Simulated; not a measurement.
# What PBE and HSE06 cost for Zn4GeSi3P8

The system is a crystal of composition Zn4GeSi3P8. A run at the HSE06 level (16 atoms, 4×4×4 k mesh) needed 8.6 min, on 8 threads of an Intel Xeon at 2.7 GHz. Every run below took under ten minutes.

Starting cell: 16 atoms, space group C2, edges of 6.519, 6.519 and 7.600 Å, angles of 90°, 90° and 108.7°, 19.12 Å³ per atom. Relaxations of cell and atoms, run with an electronic-structure code. Settings: a 4×4×4 k mesh; no spin polarisation.

| Method | Basis | Relaxed volume (Å³/atom) | Gap (eV) | Wall time | Hardware |
| --- | --- | --- | --- | --- | --- |
| PBE | PAW, 420 eV | 19.61 | 1.27 | 52 s | 4 threads, Intel Xeon Platinum 8488C (Sapphire Rapids) |
| PBEsol | PAW, 420 eV | 18.93 | 1.18 | 1.8 min | 4 threads, AMD EPYC (Zen 3) |
| r²SCAN | PAW, 500 eV | 19.15 | 1.55 | 1.8 min | 4 threads, Intel Xeon Platinum 8259CL (Cascade Lake) |

No ratio to PBE is drawn for r²SCAN, since the runs differ in hardware and settings.

Another cell: 16 atoms, space group C2, edges of 6.483, 6.483 and 7.597 Å, angles of 90°, 90° and 108.3°, 18.95 Å³ per atom. Single points with forces, stress and bands on a path, computed with an electronic-structure code. Settings: plane waves to 420 eV with PAW; no spin polarisation.

| Method | k mesh | Gap (eV) | Pressure (GPa) | Largest force (eV/Å) | Wall time | Hardware | Notes |
| --- | --- | --- | --- | --- | --- | --- | --- |
| PBEsol | 6×6×4 | 1.19 | 0.0 | 0.001 | 87 s | 4 threads, AMD EPYC (Zen 3) |  |
| HSE06 | 4×4×4 | 1.97 | 1.7 | 0.337 | 8.6 min | 8 threads, Intel Xeon at 2.7 GHz | also fields on a grid |

No cost ratio is given, since the runs differ in hardware and settings.

The HSE06 run was launched with `dft run input.yaml --threads 8 --pin off --max-ram 20480MiB --backend cpu --events-out ev --progress --plain --runs-dir out`.

Times are wall-clock times, each measured once on a shared host, where other jobs can slow it. The program was a development build of December 2026, and later builds may differ in speed. Gaps are read on the k mesh, which can miss the band edges. Results belong to these settings; their convergence is not shown here.
